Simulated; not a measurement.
# The cost of calculations on Sr8Zr8O24F

The system is a supercell of composition Sr8Zr8O24F with a charge of −1 per cell. A run at the HSE06 level (41 atoms, 1×1×1 shifted k mesh) needed 7.8 s, on one NVIDIA GB200 GPU and 8 threads of an Arm Neoverse V2. Every run below took under ten seconds.

Cell: 41 atoms, edges of 8.260 Å, angles of 90°, 13.75 Å³ per atom. Single point with forces, populations and analysis of states, run with an electronic-structure code. Settings: plane waves to 420 eV with PAW; a 1×1×1 shifted k mesh; no spin polarisation; symmetry off. HSE06 took 7.8 s on one NVIDIA GB200 GPU and 8 threads of an Arm Neoverse V2. Result: gap 5.24 eV, largest force 0.173 eV/Å.

Starting cell: 41 atoms, edges of 8.260 Å, angles of 90°, 13.75 Å³ per atom. Its atoms' positions may differ from those above. Relaxation of the atoms, run with an electronic-structure code. Further output: populations. Settings: plane waves to 420 eV with PAW; a 1×1×1 shifted k mesh; no spin polarisation; symmetry off. PBEsol took 7.0 s on one NVIDIA GB200 GPU and 8 threads of an Arm Neoverse V2. Result: gap 3.58 eV.

The HSE06 run was launched with `dft run in.yaml --threads 8 --pin off --max-ram 118750MiB --runs-dir r --events-out ev --progress --plain --backend cuda --devices 0, --max-vram 170GiB`.

Times are wall-clock times, each measured once on a shared host, where other jobs can slow it. Other jobs may have used the GPU too. The times of the program are those of a development build of December 2026. Gaps lie between the cell's highest filled and lowest empty level on the k mesh. The 1×1×1 mesh is coarse, and a denser one would cost more. The results hold for the settings shown, and need not be converged.
